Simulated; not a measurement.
Timings for Sn2H2O3Cl2: HF and r²SCAN

Sn2H2O3Cl2 has 9 atoms, and is taken here as neutral and with spin multiplicity 1. A run at the r²SCAN-D4/def2-SVP level (140 basis functions) took 6.6 s, on 2 threads of an Intel Xeon at 2.5 GHz (Skylake/Cascade Lake). Every run below took under ten seconds.

Neighbour distances: Sn–Cl 2.34 to 2.45 Å, Sn–O 2.04 to 2.54 Å, O–O 1.44 Å, O–H 0.96 to 0.99 Å. Single points, computed with an electronic-structure code. Each run used 2 threads of an Intel Xeon at 2.5 GHz (Skylake/Cascade Lake).

Method     Basis                     Energy (hartree)  Wall time  Notes
r²SCAN-D4  def2-SVP (140 functions)  −1575.47989       6.6 s      no search from other starts; core potential
HF         STO-3G (89 functions)     −13058.51569      4.8 s

No cost ratio is given, since the runs differ in settings.

The r²SCAN-D4/def2-SVP run was launched with:
    dft run input.yaml --threads 2 --pin off --max-ram 4350MiB --events-out events.jsonl --progress --plain --runs-dir runs

Times are wall-clock times, each measured once on a shared host, where other jobs can slow it. The times of the program are those of a development build of December 2026. Unless noted, its times include a search for a lower state from other starts. Results belong to these settings; their convergence is not shown here.
